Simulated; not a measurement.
# The cost of calculations on LiTa8O20

The system is a supercell of composition LiTa8O20 with a charge of +1 per cell. A run at the HSE06 level (29 atoms, 1×1×1 shifted k mesh) needed 32 s, on 8 threads of an Intel Xeon Platinum 8375C (Ice Lake), building on an earlier run. Every run below took under a minute.

Cell: 29 atoms, edges of 12.505, 6.727 and 13.272 Å, angles of 68.6°, 30.1° and 81.3°, 16.82 Å³ per atom. Single points with forces, computed with an electronic-structure code. Settings: a 1×1×1 shifted k mesh; no spin polarisation. Each one ran with 8 threads of an Intel Xeon Platinum 8375C (Ice Lake).
- PBEsol (plane waves to 550 eV with PAW (an earlier set)): 5.7 s; gap 3.55 eV, largest force 0.020 eV/Å
- r²SCAN (plane waves to 500 eV with PAW (an earlier set)): 6.1 s; gap 4.03 eV, largest force 0.130 eV/Å
- HSE06 (plane waves to 420 eV with PAW (an earlier set); started from an earlier run; also populations and analysis of states): 32 s; gap 5.10 eV, largest force 0.247 eV/Å

No ratio to PBEsol is drawn for r²SCAN or HSE06, since the runs differ in settings.

The HSE06 run was launched with `dft run input.yaml --threads 8 --pin off --max-ram 19783MiB --backend cpu --events-out ev --progress --plain --runs-dir out`.

Times are wall-clock times, each measured once on a host shared with other jobs, which makes it rough. The program was a development build of December 2026, and later builds may differ in speed. Gaps lie between the cell's highest filled and lowest empty level on the k mesh. The 1×1×1 mesh is coarse, and a denser one would cost more. Results belong to these settings; their convergence is not shown here.
